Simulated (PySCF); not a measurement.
# C8H10 at 3 levels of theory: results, times and hardware

C8H10 (SMILES C#CC1CC(C)C1=C) has 18 atoms, and is taken here as neutral and with spin multiplicity 1. An NMR calculation at the B3LYP/pcSseg-1 level (186 basis functions) finished in 52 s in PySCF, on 1 thread of an Arm Neoverse N1. Every run below took under a minute.

Neighbour distances: C–C 1.20 to 1.55 Å, C–H 1.05 to 1.09 Å. NMR calculations, computed with PySCF 2.14.0 (with in-house routines). Settings: density fitting. Hardware for each run: 1 thread of an Arm Neoverse N1.
- B3LYP (pcSseg-1, 186 functions; also fields on a grid): 52 s; mean C shielding 110.0 ppm, mean H shielding 29.18 ppm, HOMO–LUMO gap 6.83 eV
- LC-ωPBE (3-21G, 92 functions; continuum solvent, chloroform; also field gradients): 24 s; mean C shielding 150.3 ppm, mean H shielding 30.36 ppm, HOMO–LUMO gap 12.81 eV
- PBE0 (pcSseg-1, 186 functions): 40 s; mean C shielding 115.2 ppm, mean H shielding 29.03 ppm, HOMO–LUMO gap 7.28 eV

No ratio to B3LYP/pcSseg-1 is drawn for LC-ωPBE/3-21G or PBE0/pcSseg-1, since the runs differ in settings.

Each time is the wall time of a single run on a shared host, where other jobs can slow it. Results belong to these settings; their convergence is not shown here.
